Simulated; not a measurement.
# What PBE and CCSD(T) cost for CH4Cl

CH4Cl (SMILES C.[Cl-]) has 6 atoms, and is taken here with a charge of −1 and with spin multiplicity 1. A run at the CCSD(T)/def2-TZVPPD level (156 basis functions) needed 12 s, on 2 threads of an Arm Neoverse V1. Every run below took under a minute.

Neighbour distances: C–H 1.09 to 1.10 Å. No bond of normal length joins Cl and CH4, which come within 2.62 Å. Single points, computed with an electronic-structure code. Each one ran with 2 threads of an Arm Neoverse V1.

| Method | Basis | Energy (hartree) | Correlation energy (hartree) | HOMO–LUMO gap (eV) | Wall time | Notes |
| --- | --- | --- | --- | --- | --- | --- |
| BLYP-D4 | def2-TZVPPD (156 functions) | −500.79215 | – | – | 1.2 s |  |
| PBE-D4 | def2-TZVPPD (156 functions) | −500.56519 | – | – | 1.1 s |  |
| B97M-V | def2-TZVPPD (156 functions) | −500.69836 | – | – | 4.4 s |  |
| r²SCAN-D4 | def2-TZVPPD (156 functions) | −500.75662 | – | – | 2.1 s |  |
| HF | STO-3G (18 functions) | −494.21232 | – | – | 0.05 s |  |
| B3LYP-D4 | def2-TZVPPD (156 functions) | −500.84872 | – | – | 1.4 s |  |
| HSE06-D4 | def2-TZVPPD (156 functions) | −500.60003 | – | – | 1.5 s |  |
| PBE0-D4 | def2-TZVPPD (156 functions) | −500.61110 | – | 5.00 | 1.3 s |  |
| B2PLYP | def2-TZVPPD (156 functions) | −500.64564 | – | – | 2.1 s | 6 frozen orbitals |
| MP2 | def2-QZVPPD (274 functions) | −500.23229 | −0.43755 | – | 5.5 s | 6 frozen orbitals |
| CCSD(T) | def2-TZVPPD (156 functions) | −500.23769 | −0.45705 | – | 12 s | 6 frozen orbitals |

On like hardware and at like settings, PBE0-D4/def2-TZVPPD took about 1.2 times as long as PBE-D4/def2-TZVPPD, B2PLYP/def2-TZVPPD about 2.0 times and CCSD(T)/def2-TZVPPD about 11 times. No ratio to PBE-D4/def2-TZVPPD is drawn for MP2/def2-QZVPPD, since the runs differ in settings.

The CCSD(T)/def2-TZVPPD run was launched with `dft run in.yaml --threads 2 --pin off --events-out ev --progress --plain --max-ram 5222MiB`.

Times are wall-clock times, each measured once on a shared host, where other jobs can slow it. The times of the program are those of a development build of December 2026. Unless noted, its times include a search for a lower state from other starts. Results belong to these settings; their convergence is not shown here.
